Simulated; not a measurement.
How long does r²SCAN take for GeNH4O?

GeNH4O (SMILES N.[O][GeH]) has 7 atoms, and is taken here as neutral and with spin multiplicity 2. A run at the r²SCAN-D4/def2-SVP level (80 basis functions) finished in 1.7 s, on 1 thread of an Intel Xeon 6975P-C (Granite Rapids). Every run below took under ten seconds.

Neighbour distances: Ge–O 1.60 Å, Ge–H 1.75 Å, N–H 1.01 Å. No bond of normal length joins GeHO and NH3, which come within 2.51 Å. Single points, computed with an electronic-structure code. Settings: unrestricted. Hardware for each run: 1 thread of an Intel Xeon 6975P-C (Granite Rapids).

Method     Basis                    Energy (hartree)  Wall time  Notes
r²SCAN-D4  def2-SVP (80 functions)  −2208.89580       1.7 s      no search from other starts
HF         STO-3G (32 functions)    −2181.55991       0.40 s

No ratio is drawn from the two times, since the runs differ in settings.

The r²SCAN-D4/def2-SVP run was launched with:
    dft run input.yaml --threads 1 --pin off --max-ram 2610MiB --events-out events.jsonl --progress --plain --runs-dir runs

Each time is the wall time of a single run on a shared host, where other jobs can slow it. The times of the program are those of a development build of December 2026. Unless noted, its times include a search for a lower state from other starts. The results hold for the settings shown, and need not be converged.
